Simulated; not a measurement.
# How long does PBE0 take for Cd3H12Te3?

Cd3H12Te3 has 18 atoms, and is taken here as neutral and with spin multiplicity 3, which need not be its ground state. A run at the PBE0-D4/def2-SVP level (231 basis functions) needed 25 s, on 4 threads of an Arm Neoverse V2. Every run below took under a minute.

Neighbour distances: Cd–Te 3.46 Å, Te–H 1.66 Å, Cd–H 1.68 Å. Single points, computed with an electronic-structure code. Settings: def2-SVP (231 functions); unrestricted; no search from other starts; core potential. Hardware for each run: 4 threads of an Arm Neoverse V2.

| Method | Energy (hartree) | Wall time | Notes |
| --- | --- | --- | --- |
| PBE-D4 | −1314.12948 | 29 s | started from an earlier run |
| PBE0-D4 | −1314.15384 | 25 s |  |

No ratio is drawn from the two times, since the runs differ in settings.

The PBE0-D4 run was launched with `dft run in.yaml --threads 4 --pin off --events-out ev --progress --plain --max-ram 4787MiB`.

Times are wall-clock times, each measured once on a shared host, where other jobs can slow it. The times of the program are those of a development build of December 2026. The results hold for the settings shown, and need not be converged.
